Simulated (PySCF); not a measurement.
# Timings for C5H7FO2: HCTH407 and PBE0

C5H7FO2 (SMILES CC(=CCF)OC=O) has 15 atoms, and is taken here as neutral and with spin multiplicity 1. An NMR calculation at the PBE0/6-31++G** level (186 basis functions) finished in 39 s in PySCF, on 1 thread of an Arm Neoverse N1. Every run below took under a minute.

Neighbour distances: C–F 1.38 Å, C–O 1.19 to 1.39 Å, C–C 1.33 to 1.50 Å, C–H 1.08 to 1.10 Å. NMR calculations with field gradients, run with PySCF 2.14.0 (with in-house routines). Settings: density fitting.

| Method | Basis | Mean C shielding (ppm) | Mean H shielding (ppm) | HOMO–LUMO gap (eV) | Wall time | Hardware | Notes |
| --- | --- | --- | --- | --- | --- | --- | --- |
| HCTH407 | def2-SVP (147 functions) | 93.6 | 27.71 | 4.96 | 27 s | 1 thread, Arm Neoverse V1 | also a triplet excitation |
| PBE0 | 6-31++G** (186 functions) | 96.9 | 27.53 | 6.96 | 39 s | 1 thread, Arm Neoverse N1 |  |

No cost ratio is given, since the runs differ in hardware and settings.

Each time is the wall time of a single run on a shared host, where other jobs can slow it. The results hold for the settings shown, and need not be converged.
